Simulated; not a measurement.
# What PBE and PBE0 cost for Be3Se2

Be3Se2 has 5 atoms, and is taken here with a charge of −1 and with spin multiplicity 2. A run at the PBE0-D4/def2-TZVPD level (180 basis functions) finished in 8.0 s, on 4 threads of an Arm Neoverse V1, building on an earlier run. Every run below took under a minute.

Neighbour distances: Be–Se 2.05 to 2.08 Å, Be–Be 2.07 to 2.27 Å. Single points, run with an electronic-structure code. Settings: def2-TZVPD (180 functions); unrestricted; no search from other starts; started from an earlier run. Each one ran with 4 threads of an Arm Neoverse V1.
- PBE-D4: 5.5 s; energy −4846.71737 hartree
- r²SCAN-D4: 12 s; energy −4847.47847 hartree
- PBE0-D4: 8.0 s; energy −4846.88647 hartree

No ratio to PBE-D4 is drawn for r²SCAN-D4 or PBE0-D4, because of a start from an earlier run. The highest filled level lies above zero in at least one run, where the extra charge is then held only by the finite basis.

The PBE0-D4 run was launched with `dft run in.yaml --threads 4 --pin off --events-out ev --progress --plain --max-ram 3916MiB`.

Each time is the wall time of a single run on a shared host, where other jobs can slow it. The program was a development build of December 2026, and later builds may differ in speed. Results belong to these settings; their convergence is not shown here.
